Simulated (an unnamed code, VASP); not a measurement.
# B4SbP3: results and run times by method

The system is a crystal of composition B4SbP3. A run at the HSE06 level (8 atoms, 4×4×2 k mesh) took 31 s in the unnamed code, on 4 threads of an Arm Neoverse V2.

Cell: 8 atoms, space group P-4m2, edges of 3.326, 3.326 and 9.485 Å, angles of 90°, 13.11 Å³ per atom. Single points with forces, stress and bands on a path, run with the unnamed code. Settings: no spin polarisation. Each run used 4 threads of an Arm Neoverse V2.

| Method | Basis | k mesh | Gap (eV) | Pressure (GPa) | Largest force (eV/Å) | Wall time | Notes |
| --- | --- | --- | --- | --- | --- | --- | --- |
| PBE | PAW, 420 eV | 8×8×4 | 0.53 | 1.3 | 0.102 | 5.7 s |  |
| r²SCAN | PAW, 500 eV | 8×8×4 | 0.65 | 0.0 | 0.003 | 8.7 s | also fields on a grid |
| HSE06 | PAW, 420 eV | 4×4×2 | 1.22 | −1.3 | 0.022 | 31 s |  |
| PBE0 | PAW, 420 eV | 4×4×2 | 1.92 | −1.4 | 0.026 | 32 s | also fields on a grid |

No ratio to PBE is drawn for r²SCAN, HSE06 or PBE0, since the runs differ in settings.

Starting cell: 8 atoms, space group P-4m2, edges of 3.335, 3.335 and 9.515 Å, angles of 90°, 13.23 Å³ per atom. Relaxation of cell and atoms, run with VASP 6.6.1. Settings: plane waves to 550 eV with PAW (B, P, Sb); an 8×8×4 k mesh; no spin polarisation; r²SCAN with 1 MPI rank on an AMD EPYC (Zen 5). Result: relaxed volume 13.10 Å³/atom, gap 0.66 eV.

r²SCAN includes a first relaxation with PBE.

The HSE06 run was launched with `dft run input.yaml --threads 4 --pin off --max-ram 6451MiB --backend cpu --events-out ev --progress --plain --runs-dir out`.

Each time is the wall time of a single run on a shared host, where other jobs can slow it. The unnamed code was a development build of December 2026, and later builds may differ in speed. Gaps are read on the k mesh, which can miss the band edges. The results hold for the settings shown, and need not be converged.
